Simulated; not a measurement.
# Timings for C2H6AlInO: PBE0, CCSD(T) and more

C2H6AlInO has 11 atoms, and is taken here as neutral and with spin multiplicity 1. A run at the CCSD(T)/def2-SVP level (116 basis functions) took 8.4 s, on 2 threads of an Intel Xeon 6975P-C (Granite Rapids).

Neighbour distances include: In–Al 3.03 Å, In–C 2.51 Å, Al–O 1.72 Å, Al–C 1.92 to 2.20 Å. Single points, computed with an electronic-structure code. Settings: core potential. Each one ran with 2 threads of an Intel Xeon 6975P-C (Granite Rapids).

| Method | Basis | Energy (hartree) | Correlation energy (hartree) | HOMO–LUMO gap (eV) | Dipole (D) | Wall time | Notes |
| --- | --- | --- | --- | --- | --- | --- | --- |
| PBE0 | def2-SVPD (167 functions) | −587.17797 | – | 3.83 | 1.69 | 3.9 s | also forces |
| MP2 | def2-TZVPP (269 functions) | −586.28050 | −0.95572 | – | – | 6.6 s | 12 frozen orbitals |
| CCSD(T) | def2-SVP (116 functions) | −585.73779 | −0.68669 | – | – | 8.4 s | 12 frozen orbitals |

No ratio to PBE0/def2-SVPD is drawn for MP2/def2-TZVPP or CCSD(T)/def2-SVP, since the runs differ in settings.

The CCSD(T)/def2-SVP run was launched with `dft run input.yaml --threads 2 --pin off --max-ram 4350MiB --events-out events.jsonl --progress --plain --runs-dir runs`.

Each time is the wall time of a single run on a shared host, where other jobs can slow it. The times of the program are those of a development build of December 2026. Unless noted, its times include a search for a lower state from other starts. The results hold for the settings shown, and need not be converged.
